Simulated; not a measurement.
# Hf7BO16: results and run times by method

The system is a supercell of composition Hf7BO16 with a charge of −1 per cell. A run at the HSE06 level (24 atoms, 1×1×1 shifted k mesh) needed 19 s, on one NVIDIA H100 GPU and 2 threads of an AMD EPYC 7R13 (Zen 3), building on an earlier run.

Cell: 24 atoms, edges of 7.471, 6.784 and 7.336 Å, angles of 63.8°, 65.7° and 61.7°, 11.83 Å³ per atom. Single points with forces, computed with an electronic-structure code. Settings: a 1×1×1 shifted k mesh; no spin polarisation. Hardware for each run: one NVIDIA H100 GPU and 2 threads of an AMD EPYC 7R13 (Zen 3).
- PBE (plane waves to 550 eV with PAW (an earlier set)): 3.1 s; gap 4.36 eV, largest force 0.018 eV/Å
- r²SCAN (plane waves to 500 eV with PAW (an earlier set)): 4.1 s; gap 4.84 eV, largest force 0.267 eV/Å
- HSE06 (plane waves to 420 eV with PAW (an earlier set); started from an earlier run; also populations and analysis of states): 19 s; gap 6.05 eV, largest force 0.463 eV/Å

No ratio to PBE is drawn for r²SCAN or HSE06, since the runs differ in settings.

Times are wall-clock times, each measured once on a host shared with other jobs, which makes it rough. Other jobs may have used the GPU too. The times of the program are those of a development build of December 2026. Gaps lie between the cell's highest filled and lowest empty level on the k mesh. The 1×1×1 mesh is coarse, and a denser one would cost more. Results belong to these settings; their convergence is not shown here.
